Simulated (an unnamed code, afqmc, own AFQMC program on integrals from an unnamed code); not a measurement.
# The cost of calculations on Ge2H4

Ge2H4 has 6 atoms, and is taken here as neutral and with spin multiplicity 1. A run at the CCSDT(Q)/cc-pVTZ level (142 basis functions) finished in 12 s in the unnamed code, on one NVIDIA H100 GPU and 2 threads of an AMD EPYC 7R13 (Zen 3).

Neighbour distances: Ge–Ge 2.50 Å, Ge–H 1.54 to 1.59 Å. Single points, run with the unnamed code. Settings: cc-pVTZ (142 functions).

| Method | Energy (hartree) | Correlation energy (hartree) | Dipole (D) | Wall time | Hardware | Notes |
| --- | --- | --- | --- | --- | --- | --- |
| PBE | −4155.79817 | – | – | 1.7 s | 1 × NVIDIA H100 + 2 threads, AMD EPYC 7R13 (Zen 3) | unrestricted |
| r²SCAN | −4156.41334 | – | 0.54 | 2.5 s | 1 × NVIDIA H100 + 2 threads, AMD EPYC 7R13 (Zen 3) | unrestricted; also forces |
| HF | −4153.09771 | – | – | 20 s | 1 thread, AMD EPYC 7R13 (Zen 3) | unrestricted |
| B3LYP | −4156.54126 | – | – | 2.6 s | 1 × NVIDIA H100 + 2 threads, AMD EPYC 7R13 (Zen 3) | unrestricted |
| r²SCANh | −4156.39802 | – | – | 3.3 s | 1 × NVIDIA H100 + 2 threads, AMD EPYC 7R13 (Zen 3) | unrestricted |
| ωB97M-V | −4156.19262 | – | 0.71 | 4.2 s | 1 × NVIDIA H100 + 2 threads, AMD EPYC 7R13 (Zen 3) | unrestricted; also forces |
| B2PLYP | −4155.60580 | – | – | 2.3 s | 1 × NVIDIA H100 + 2 threads, AMD EPYC 7R13 (Zen 3) | 28 frozen orbitals; unrestricted |
| RPA@PBE | −4153.50641 | −0.46069 | – | 2.9 s | 1 × NVIDIA H100 + 2 threads, AMD EPYC 7R13 (Zen 3) | 28 frozen orbitals; unrestricted |
| CCSD(T) | −4153.36688 | −0.26913 | – | 6.0 s | 1 × NVIDIA H100 + 2 threads, AMD EPYC 7R13 (Zen 3) | 28 frozen orbitals; unrestricted; also forces |
| CCSDT(Q) | −4153.36887 | −0.27317 | – | 12 s | 1 × NVIDIA H100 + 2 threads, AMD EPYC 7R13 (Zen 3) | 28 frozen orbitals |

No ratio to PBE is drawn for the higher levels, because of different settings or searches for a lower state. ⟨S²⟩ of the unrestricted determinant reaches 0.34, against 0.00 for a pure spin state. The T1 diagnostic reaches 0.072, so coupled cluster is less dependable here than usual.

The geometry is the same as above. Single point, computed with afqmc (an in-house AFQMC program). Settings: cc-pVDZ (74 functions); unrestricted; 12 correlated electrons; integrals made beforehand. AFQMC/HF (phaseless, with the HF trial state; statistical error 2.14 millihartree) result: energy −4153.18677 hartree.

Another geometry was used too. Neighbour distances: Ge–Ge 2.51 Å, Ge–H 1.50 to 1.60 Å. The geometry need not be a minimum. Single points, run with the unnamed code. Settings: cc-pVDZ (74 functions); unrestricted. Each run used 1 thread of an Arm Neoverse V1.

| Method | Energy (hartree) | Correlation energy (hartree) | Wall time | Notes |
| --- | --- | --- | --- | --- |
| PBE | −4155.65387 | – | 4.2 s |  |
| MP2 | −4153.12208 | −0.17139 | 4.7 s | 28 frozen orbitals |

No ratio is drawn from the two times, because of searches for a lower state. ⟨S²⟩ of the unrestricted determinant reaches 0.31, against 0.00 for a pure spin state.

The CCSDT(Q)/cc-pVTZ run was launched with `dft run in.yaml --threads 2 --pin off --events-out ev --progress --plain --max-ram 16896MiB --backend cuda --devices 0, --max-vram 18GiB`.

Times are wall-clock times, each measured once on a shared host, where other jobs can slow it. Other jobs may have used the GPU too. The unnamed code was a development build of December 2026, and later builds may differ in speed. Unless noted, its times include a search for a lower state from other starts. Results belong to these settings; their convergence is not shown here.
